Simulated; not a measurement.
# The cost of calculations on CH3AlN

CH3AlN has 6 atoms, and is taken here as neutral and with spin multiplicity 2. A run at the CCSD(T)/def2-TZVPPD level (173 basis functions) finished in 42 s, on 4 threads of an Arm Neoverse V2, building on an earlier run.

Neighbour distances: Al–C 2.02 Å, C–N 1.16 Å, Al–H 1.62 to 1.63 Å. Single points, computed with an electronic-structure code. Settings: unrestricted; no search from other starts; started from an earlier run. Each run used 4 threads of an Arm Neoverse V2.

| Method | Basis | Energy (hartree) | Correlation energy (hartree) | Wall time | Notes |
| --- | --- | --- | --- | --- | --- |
| PBE-D4 | def2-TZVPD (144 functions) | −336.74957 | – | 1.7 s |  |
| r²SCAN-D4 | def2-TZVPD (144 functions) | −336.91758 | – | 3.4 s |  |
| PBE0-D4 | def2-TZVPD (144 functions) | −336.76198 | – | 3.2 s |  |
| CCSD(T) | def2-TZVPPD (173 functions) | −336.35979 | −0.46779 | 42 s | 7 frozen orbitals |

No ratio to PBE-D4/def2-TZVPD is drawn for r²SCAN-D4/def2-TZVPD, PBE0-D4/def2-TZVPD or CCSD(T)/def2-TZVPPD, because of different settings or a start from an earlier run.

The CCSD(T)/def2-TZVPPD run was launched with `dft run in.yaml --threads 4 --pin off --events-out ev --progress --plain --max-ram 3916MiB`.

Times are wall-clock times, each measured once on a host shared with other jobs, which makes it rough. The times of the program are those of a development build of December 2026. Results belong to these settings; their convergence is not shown here.
